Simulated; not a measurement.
# The cost of calculations on C2H6BS

C2H6BS (SMILES BCS[CH2+]) has 10 atoms, and is taken here with a charge of +1 and with spin multiplicity 1. A geometry optimisation at the BHLYP-D4/def2-SVP level (90 basis functions) took 54 s, on 1 thread of an Arm Neoverse V2.

Neighbour distances at the start: C–S 1.63 to 1.81 Å, B–C 1.59 Å, C–H 1.11 to 1.12 Å, B–H 1.21 Å. Geometry optimisation, run with an electronic-structure code. Settings: def2-SVP (90 functions). BHLYP-D4 took 54 s on 1 thread of an Arm Neoverse V2. Result: energy −502.25972 hartree.

Neighbour distances at the start: C–S 1.61 to 1.81 Å, B–C 1.58 Å, C–H 1.08 to 1.09 Å, B–H 1.16 Å. Geometry optimisation, computed with an electronic-structure code. Settings: def2-SVP (90 functions). CAM-B3LYP-D4 took 35 s on 2 threads of an Arm Neoverse V1. Result: energy −502.25939 hartree.

The BHLYP-D4 run was launched with `dft run input.yaml --threads 1 --pin off --max-ram 2560MiB --backend cpu --events-out ev --progress --plain --runs-dir out`.

Times are wall-clock times, each measured once on a shared host, where other jobs can slow it. The program was a development build of December 2026, and later builds may differ in speed. Unless noted, its times include a search for a lower state from other starts. The results hold for the settings shown, and need not be converged.
